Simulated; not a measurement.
# Ge2H6O7 at 3 levels of theory: results, times and hardware

Ge2H6O7 has 15 atoms, and is taken here as neutral and with spin multiplicity 3, which need not be its ground state. A run at the PBE0-D4/def2-SVP level (192 basis functions) finished in 22 s, on 4 threads of an Arm Neoverse V1. Every run below took under a minute.

Neighbour distances: Ge–O 1.77 to 1.86 Å, O–O 1.47 to 1.48 Å, Ge–H 1.53 Å, O–H 0.98 to 1.00 Å. Single points, run with an electronic-structure code. Settings: def2-SVP (192 functions); unrestricted; no search from other starts. Each run used 4 threads of an Arm Neoverse V1.

| Method | Energy (hartree) | Wall time | Notes |
| --- | --- | --- | --- |
| PBE-D4 | −4681.91224 | 9.5 s | started from an earlier run |
| r²SCAN-D4 | −4682.79369 | 42 s | started from an earlier run |
| PBE0-D4 | −4681.97364 | 22 s |  |

No ratio to PBE-D4 is drawn for r²SCAN-D4 or PBE0-D4, because of different settings or a start from an earlier run.

The PBE0-D4 run was launched with `dft run in.yaml --threads 4 --pin off --events-out ev --progress --plain --max-ram 4787MiB`.

Each time is the wall time of a single run on a host shared with other jobs, which makes it rough. The times of the program are those of a development build of December 2026. The results hold for the settings shown, and need not be converged.
